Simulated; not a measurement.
# The cost of calculations on C2H6KNa

C2H6KNa (SMILES CC.[Na][K]) has 10 atoms, and is taken here as neutral and with spin multiplicity 1. A run at the CCSD(T)/pcseg-1 level (92 basis functions) needed 24 s, on 1 thread of an Intel Xeon at 2.5 GHz (Skylake/Cascade Lake). Every run below took under a minute.

Neighbour distances: K–Na 3.06 Å, C–C 1.52 Å, C–H 1.09 Å. No bond of normal length joins C2H6 and KNa, which come within 3.22 Å. Single points, run with an electronic-structure code. Settings: pcseg-1 (92 functions). Each run used 1 thread of an Intel Xeon at 2.5 GHz (Skylake/Cascade Lake).

| Method | Energy (hartree) | Correlation energy (hartree) | Wall time | Notes |
| --- | --- | --- | --- | --- |
| BLYP-D3(BJ)-ATM | −841.90768 | – | 5.7 s |  |
| SVWN5 | −838.60357 | – | 3.3 s |  |
| B97M-V | −841.72437 | – | 29 s |  |
| r²SCAN-D3(BJ)-ATM | −841.80380 | – | 9.3 s |  |
| HF | −840.09804 | – | 4.2 s |  |
| B3LYP | −841.98448 | – | 9.0 s |  |
| ωB97M-V | −841.81983 | – | 36 s |  |
| ωB97X | −841.90127 | – | 23 s |  |
| B2PLYP | −841.54350 | – | 13 s | 8 frozen orbitals |
| MP2 | −840.53862 | −0.44058 | 6.3 s | 8 frozen orbitals |
| RPA@PBE | −840.83965 | −0.75929 | 10 s | 8 frozen orbitals |
| CCSD(T) | −840.60384 | −0.50580 | 24 s | 8 frozen orbitals |

At the same numerical settings on the same kind of machine, ωB97M-V took about 6.4 times as long as BLYP-D3(BJ)-ATM, B2PLYP about 2.3 times and RPA@PBE about 1.8 times. No ratio to BLYP-D3(BJ)-ATM is drawn for r²SCAN-D3(BJ)-ATM, MP2 or CCSD(T), since the runs differ in settings. MP2 gives 87 % of the correlation energy of CCSD(T).

The CCSD(T) run was launched with `dft run job.yaml --threads 1 --pin off --max-ram 2610MiB --events-out events.jsonl --progress --plain --runs-dir runs`.

Times are wall-clock times, each measured once on a shared host, where other jobs can slow it. The program was a development build of December 2026, and later builds may differ in speed. Unless noted, its times include a search for a lower state from other starts. The results hold for the settings shown, and need not be converged.
